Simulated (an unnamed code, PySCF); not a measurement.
# The cost of calculations on HfGeH4OI4

HfGeH4OI4 has 11 atoms, and is taken here as neutral and with spin multiplicity 1. A run at the CCSD(T)/def2-SVP level (176 basis functions) finished in 81 s in the unnamed code, on 8 threads of an Intel Xeon 6975P-C (Granite Rapids).

Neighbour distances include: Hf–I 2.71 to 2.77 Å, Hf–O 2.27 Å, Ge–O 1.85 Å, Ge–H 1.52 to 1.53 Å. Single points, run with the unnamed code. Settings: core potential.

| Method | Basis | Energy (hartree) | Dipole (D) | Wall time | Hardware | Notes |
| --- | --- | --- | --- | --- | --- | --- |
| LDA | def2-TZVPP | −3388.36271 | 5.40 | 3.9 s | 1 × NVIDIA H100 + 2 threads, AMD EPYC 7R13 (Zen 3) | also forces |
| PBE-D4 | def2-TZVPP | −3393.43132 | 5.38 | 4.6 s | 1 × NVIDIA H100 + 2 threads, AMD EPYC 7R13 (Zen 3) | also forces |
| B97M-V | def2-TZVPP | −3393.38760 | 5.46 | 7.2 s | 1 × NVIDIA H100 + 2 threads, AMD EPYC 7R13 (Zen 3) | also forces |
| r²SCAN-D4 | def2-TZVPP | −3394.30097 | 5.66 | 6.6 s | 1 × NVIDIA H100 + 2 threads, AMD EPYC 7R13 (Zen 3) | also forces |
| B3LYP-D4 | def2-TZVPP | −3394.31790 | 5.74 | 7.1 s | 1 × NVIDIA H100 + 2 threads, AMD EPYC 7R13 (Zen 3) | also forces |
| PBE0-D4 | def2-TZVPP | −3393.56115 | 5.74 | 5.7 s | 1 × NVIDIA H100 + 2 threads, AMD EPYC 7R13 (Zen 3) | also forces |
| ωB97M-V | def2-TZVPP | −3393.55709 | 6.04 | 11 s | 1 × NVIDIA H100 + 2 threads, AMD EPYC 7R13 (Zen 3) | also forces |
| B2PLYP | def2-TZVPP | −3392.66305 | – | 7.4 s | 1 × NVIDIA H100 + 2 threads, AMD EPYC 7R13 (Zen 3) |  |
| MP2 | def2-TZVPP | −3389.89420 | – | 4.8 s | 1 × NVIDIA H100 + 2 threads, AMD EPYC 7R13 (Zen 3) |  |
| CCSD(T) | def2-SVP (176 functions) | −3387.83778 | – | 81 s | 8 threads, Intel Xeon 6975P-C (Granite Rapids) |  |
| CCSD(T) | def2-TZVPP | −3389.84587 | – | 2.0 min | 1 × NVIDIA H100 + 2 threads, AMD EPYC 7R13 (Zen 3) |  |

No ratio to PBE-D4/def2-TZVPP is drawn for the higher levels, because of different hardware or settings or a GPU on a shared host.

Neighbour distances include: Hf–I 2.71 to 2.77 Å, Hf–O 2.27 Å, Ge–O 1.85 Å, Ge–H 1.52 to 1.53 Å. Single points, computed with PySCF 2.14.0. Settings: def2-TZVPP (391 functions); density fitting; core potential. Each run used 4 threads of an Intel Xeon 6975P-C (Granite Rapids).

| Method | Energy (hartree) | HOMO–LUMO gap (eV) | Dipole (D) | Notes |
| --- | --- | --- | --- | --- |
| PBE-D4 | −3393.43116 | 3.12 | 5.40 |  |
| r²SCAN-D4 | −3394.30080 | 3.51 | 5.69 |  |
| PBE0-D4 | −3393.56105 | 4.87 | 5.76 |  |
| PBE-QIDH | −3392.38409 | – | – | 31 frozen orbitals |

The CCSD(T)/def2-SVP run was launched with `dft run input.yaml --threads 8 --pin off --max-ram 18432MiB --backend cpu --events-out ev --progress --plain --runs-dir out`.

Times are wall-clock times, each measured once on a shared host, where other jobs can slow it. Other jobs may have used the GPU too. The unnamed code was a development build of December 2026, and later builds may differ in speed. Unless noted, its times include a search for a lower state from other starts. Results belong to these settings; their convergence is not shown here.
